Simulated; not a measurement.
# Timings for CSSb: HF and r²SCAN

CSSb (SMILES [C-]#[S]#[Sb]) has 3 atoms, and is taken here with a charge of −1 and with spin multiplicity 1. A run at the r²SCAN-D4/def2-SVPD level (79 basis functions) took 2.1 s, on 1 thread of an Arm Neoverse V2. Every run below took under ten seconds.

Neighbour distances: Sb–S 2.46 Å, C–S 1.59 Å. Single points, computed with an electronic-structure code. Each one ran with 1 thread of an Arm Neoverse V2.

| Method | Basis | Energy (hartree) | Wall time | Notes |
| --- | --- | --- | --- | --- |
| r²SCAN-D4 | def2-SVPD (79 functions) | −676.35437 | 2.1 s | no search from other starts; core potential |
| HF | STO-3G (41 functions) | −6681.56325 | 1.7 s |  |

No ratio is drawn from the two times, since the runs differ in settings.

The r²SCAN-D4/def2-SVPD run was launched with `dft run input.yaml --threads 1 --pin off --max-ram 2610MiB --events-out events.jsonl --progress --plain --runs-dir runs`.

Times are wall-clock times, each measured once on a host shared with other jobs, which makes it rough. The program was a development build of December 2026, and later builds may differ in speed. Unless noted, its times include a search for a lower state from other starts. The results hold for the settings shown, and need not be converged.
